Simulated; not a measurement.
# Si7AsO15: results and run times by method

The system is a supercell of composition Si7AsO15 with a charge of +1 per cell. A run at the HSE06 level (23 atoms, 1×1×1 shifted k mesh) took 6.7 s, on 8 threads of an Intel Xeon Platinum 8488C (Sapphire Rapids), building on an earlier run. Every run below took under ten seconds.

Cell: 23 atoms, edges of 8.726, 8.726 and 7.186 Å, angles of 65.7°, 65.7° and 48.6°, 15.93 Å³ per atom. Single points with forces, computed with an electronic-structure code. Settings: a 1×1×1 shifted k mesh; no spin polarisation. Each run used 8 threads of an Intel Xeon Platinum 8488C (Sapphire Rapids).
- PBE (plane waves to 550 eV with PAW (an earlier set)): 1.5 s; gap 4.80 eV, largest force 0.021 eV/Å
- r²SCAN (plane waves to 500 eV with PAW (an earlier set)): 2.0 s; gap 5.48 eV, largest force 0.658 eV/Å
- HSE06 (plane waves to 420 eV with PAW (an earlier set); started from an earlier run; also populations and analysis of states): 6.7 s; gap 6.66 eV, largest force 0.888 eV/Å

No ratio to PBE is drawn for r²SCAN or HSE06, since the runs differ in settings.

The HSE06 run was launched with `dft run input.yaml --threads 8 --pin off --max-ram 18841MiB --backend cpu --events-out ev --progress --plain --runs-dir out`.

Times are wall-clock times, each measured once on a host shared with other jobs, which makes it rough. The times of the program are those of a development build of December 2026. Gaps lie between the cell's highest filled and lowest empty level on the k mesh. The 1×1×1 mesh is coarse, and a denser one would cost more. Results belong to these settings; their convergence is not shown here.
